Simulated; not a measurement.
# How long does RPA@PBE take for C2H11B7?

C2H11B7 has 20 atoms, and is taken here with a charge of −2 and with spin multiplicity 1. A run at the RPA@PBE/def2-SVPD level (268 basis functions) took 12 s, on 4 threads of an Arm Neoverse V2, building on an earlier run. Every run below took under a minute.

Neighbour distances include: C–C 1.54 Å, B–C 1.63 Å, B–B 1.67 to 1.84 Å, C–H 1.11 to 1.12 Å. Single points, computed with an electronic-structure code. Settings: no search from other starts. Hardware for each run: 4 threads of an Arm Neoverse V2.

| Method | Basis | Energy (hartree) | Correlation energy (hartree) | HOMO–LUMO gap (eV) | Wall time | Notes |
| --- | --- | --- | --- | --- | --- | --- |
| BLYP-D4 | def2-TZVPD (432 functions) | −256.74114 | – | 1.82 | 9.0 s | started from an earlier run |
| PBE-D4 | def2-TZVPD (432 functions) | −256.50685 | – | 1.93 | 9.5 s | started from an earlier run; also forces |
| r²SCAN-D4 | def2-TZVPD (432 functions) | −256.72979 | – | 2.71 | 13 s | started from an earlier run |
| HF | STO-3G (56 functions) | −251.53656 | – | 18.54 | 0.30 s |  |
| B3LYP-D4 | def2-TZVPD (432 functions) | −256.93846 | – | 3.04 | 14 s | started from an earlier run |
| PBE0-D4 | def2-TZVPD (432 functions) | −256.56941 | – | 3.42 | 13 s | started from an earlier run |
| r²SCAN0-D4 | def2-TZVPD (432 functions) | −256.72233 | – | 3.93 | 17 s | started from an earlier run |
| MP2 | def2-SVPD (268 functions) | −255.69063 | −1.04270 | – | 7.0 s | 9 frozen orbitals; started from an earlier run |
| RPA@PBE | def2-SVPD (268 functions) | −256.31017 | −1.71786 | – | 12 s | 9 frozen orbitals; started from an earlier run |

No ratio to PBE-D4/def2-TZVPD is drawn for the higher levels, since the runs differ in settings. The highest filled level lies above zero in at least one run, where the extra charge is then held only by the finite basis.

The RPA@PBE/def2-SVPD run was launched with `dft run in.yaml --threads 4 --pin off --events-out ev --progress --plain --max-ram 4787MiB`.

Each time is the wall time of a single run on a shared host, where other jobs can slow it. The program was a development build of December 2026, and later builds may differ in speed. Results belong to these settings; their convergence is not shown here.
